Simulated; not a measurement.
C6H6BN at 3 levels of theory: results, times and hardware

C6H6BN (SMILES Bc1c[nH]c(C#C)c1) has 14 atoms, and is taken here as neutral and with spin multiplicity 1. A run at the CCSD(T)/def2-SVP level (142 basis functions) needed 17 s, on 2 threads of an Intel Xeon 6975P-C (Granite Rapids). Every run below took under a minute.

Neighbour distances include: C–N 1.35 to 1.40 Å, C–C 1.22 to 1.44 Å, B–C 1.52 Å, N–H 1.01 Å. Single points, run with an electronic-structure code. Each one ran with 2 threads of an Intel Xeon 6975P-C (Granite Rapids).

Method   Basis                       Energy (hartree)  Correlation energy (hartree)  Wall time  Notes
MP2      def2-TZVPP (332 functions)  −311.09392        −1.23071                      11 s       8 frozen orbitals
CCSD(T)  def2-SVP (142 functions)    −310.62907        −1.10577                      17 s       8 frozen orbitals

No cost ratio is given, since the runs differ in settings.

Another geometry was used too. Neighbour distances include: C–N 1.34 to 1.38 Å, C–C 1.20 to 1.42 Å, B–C 1.52 Å, N–H 1.01 Å. Single point, computed with an electronic-structure code. Settings: def2-SVP (142 functions); no search from other starts. r²SCAN-D4 took 1.6 s on 2 threads of an Intel Xeon 6975P-C (Granite Rapids). Result: energy −311.34833 hartree, HOMO–LUMO gap 3.65 eV.

The CCSD(T)/def2-SVP run was launched with:
    dft run input.yaml --threads 2 --pin off --max-ram 5220MiB --events-out events.jsonl --progress --plain --runs-dir runs

Times are wall-clock times, each measured once on a shared host, where other jobs can slow it. The times of the program are those of a development build of December 2026. Unless noted, its times include a search for a lower state from other starts. Results belong to these settings; their convergence is not shown here.
